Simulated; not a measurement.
# How long does PBE0 take for Mo4N4?

Mo4N4 has 8 atoms, and is taken here with a charge of −1 and with spin multiplicity 2. A run at the PBE0-D4/def2-TZVPD level (308 basis functions) needed 2.8 min, on 4 threads of an Arm Neoverse V1. Every run below took under five minutes.

Neighbour distances: Mo–Mo 2.47 to 2.76 Å, Mo–N 1.84 to 1.93 Å. Single points, run with an electronic-structure code. Settings: def2-TZVPD (308 functions); unrestricted; no search from other starts; core potential. Hardware for each run: 4 threads of an Arm Neoverse V1.

| Method | Energy (hartree) | Wall time | Notes |
| --- | --- | --- | --- |
| PBE-D4 | −492.07888 | 18 s | started from an earlier run |
| r²SCAN-D4 | −492.16867 | 2.1 min | started from an earlier run |
| PBE0-D4 | −491.78778 | 2.8 min |  |

No ratio to PBE-D4 is drawn for r²SCAN-D4 or PBE0-D4, because of different settings or a start from an earlier run. ⟨S²⟩ of the unrestricted determinant reaches 0.94, against 0.75 for a pure spin state.

The PBE0-D4 run was launched with `dft run in.yaml --threads 4 --pin off --events-out ev --progress --plain --max-ram 4787MiB`.

Times are wall-clock times, each measured once on a host shared with other jobs, which makes it rough. The program was a development build of December 2026, and later builds may differ in speed. Results belong to these settings; their convergence is not shown here.
